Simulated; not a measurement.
# BSnSiH6Cl at 2 levels of theory: results, times and hardware

BSnSiH6Cl has 10 atoms, and is taken here as neutral and with spin multiplicity 1. A run at the r²SCAN-D4/def2-SVP level (106 basis functions) finished in 2.4 s, on 2 threads of an AMD EPYC 7R43 (Zen 3). Every run below took under ten seconds.

Neighbour distances include: Sn–Cl 2.54 Å, Sn–Si 2.89 Å, B–Cl 1.90 Å, Sn–H 2.05 Å. Single points, run with an electronic-structure code. Each one ran with 2 threads of an AMD EPYC 7R43 (Zen 3).

| Method | Basis | Energy (hartree) | HOMO–LUMO gap (eV) | Wall time | Notes |
| --- | --- | --- | --- | --- | --- |
| r²SCAN-D4 | def2-SVP (106 functions) | −992.08074 | 0.92 | 2.4 s | no search from other starts; core potential |
| HF | STO-3G (56 functions) | −6731.17237 | – | 0.73 s |  |

No ratio is drawn from the two times, since the runs differ in settings.

The r²SCAN-D4/def2-SVP run was launched with `dft run input.yaml --threads 2 --pin off --max-ram 4350MiB --events-out events.jsonl --progress --plain --runs-dir runs`.

Times are wall-clock times, each measured once on a shared host, where other jobs can slow it. The times of the program are those of a development build of December 2026. Unless noted, its times include a search for a lower state from other starts. The results hold for the settings shown, and need not be converged.
